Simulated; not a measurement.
Pt2SiN4 at 2 levels of theory: results, times and hardware

The system is a crystal of composition Pt2SiN4. A relaxation of cell and atoms at the r²SCAN+rVV10 level (7 atoms, 8×8×8 k mesh) needed 84 s, on 4 threads of an Arm Neoverse V1. Every run below took under five minutes.

Starting cell: 7 atoms, space group I-4, edges of 5.218 Å, angles of 126.6°, 126.6° and 78.8°, 12.65 Å³ per atom. Relaxation of cell and atoms, computed with an electronic-structure code. Further output: fields on a grid. Settings: plane waves to 500 eV with PAW; an 8×8×8 k mesh; no spin polarisation. r²SCAN+rVV10 took 84 s on 4 threads of an Arm Neoverse V1. Result: relaxed volume 12.52 Å³/atom, no gap.

Starting cell: 7 atoms, space group I-4, edges of 4.924 Å, angles of 128.8°, 128.8° and 75.4°, 10.09 Å³ per atom. Relaxation of cell and atoms, run with an electronic-structure code. Further output: fields on a grid. Settings: plane waves to 420 eV with PAW; an 8×8×8 k mesh; no spin polarisation. PBEsol took 98 s on 4 threads of an Arm Neoverse V1. Result: relaxed volume 12.65 Å³/atom, no gap.

The r²SCAN+rVV10 run was launched with:
    dft run input.yaml --threads 4 --pin off --max-ram 4608MiB --backend cpu --events-out ev --progress --plain --runs-dir out

Each time is the wall time of a single run on a host shared with other jobs, which makes it rough. The program was a development build of December 2026, and later builds may differ in speed. Results belong to these settings; their convergence is not shown here.
